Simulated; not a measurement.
How long does CCSD(T) take for Li5H5?

Li5H5 has 10 atoms, and is taken here as neutral and with spin multiplicity 1. A run at the CCSD(T)/def2-TZVPD level (130 basis functions) took 5.0 s, on 4 threads of an Arm Neoverse V2, building on an earlier run.

Neighbour distances: Li–Li 2.45 to 3.09 Å, Li–H 1.67 to 1.89 Å. Single points, run with an electronic-structure code. Settings: started from an earlier run. Each run used 4 threads of an Arm Neoverse V2.

Method     Basis                       Energy (hartree)  Correlation energy (hartree)  HOMO–LUMO gap (eV)  Dipole (D)  Wall time  Notes
BLYP-D4    def2-TZVP (100 functions)   −40.64531         –                             3.95                –           0.65 s     no search from other starts
PBE-D4     def2-TZVP (100 functions)   −40.52561         –                             3.97                –           0.55 s     no search from other starts
r²SCAN-D4  def2-TZVP (100 functions)   −40.62616         –                             4.88                –           1.1 s      no search from other starts
BHLYP-D4   def2-TZVP (100 functions)   −40.65892         –                             7.22                –           0.60 s     no search from other starts
HSE06-D4   def2-TZVP (100 functions)   −40.54819         –                             4.97                –           0.70 s     no search from other starts
PBE0-D4    def2-TZVP (100 functions)   −40.55551         –                             5.68                2.23        0.95 s     also forces
PBE-QIDH   def2-TZVP (100 functions)   −40.55803         –                             –                   –           0.85 s     no frozen orbitals; no search from other starts
MP2        def2-TZVP (100 functions)   −40.47308         −0.27367                      –                   –           0.25 s     no frozen orbitals; no search from other starts
RPA@PBE    def2-TZVP (100 functions)   −40.79157         −0.61232                      –                   –           0.95 s     no frozen orbitals; no search from other starts
CCSD(T)    def2-TZVPD (130 functions)  −40.55160         −0.34585                      –                   –           5.0 s      no frozen orbitals; no search from other starts

No ratio to PBE-D4/def2-TZVP is drawn for the higher levels, because of different settings or a start from an earlier run.

The CCSD(T)/def2-TZVPD run was launched with:
    dft run in.yaml --threads 4 --pin off --events-out ev --progress --plain --max-ram 3916MiB

Times are wall-clock times, each measured once on a host shared with other jobs, which makes it rough. The program was a development build of December 2026, and later builds may differ in speed. Unless noted, its times include a search for a lower state from other starts. Results belong to these settings; their convergence is not shown here.
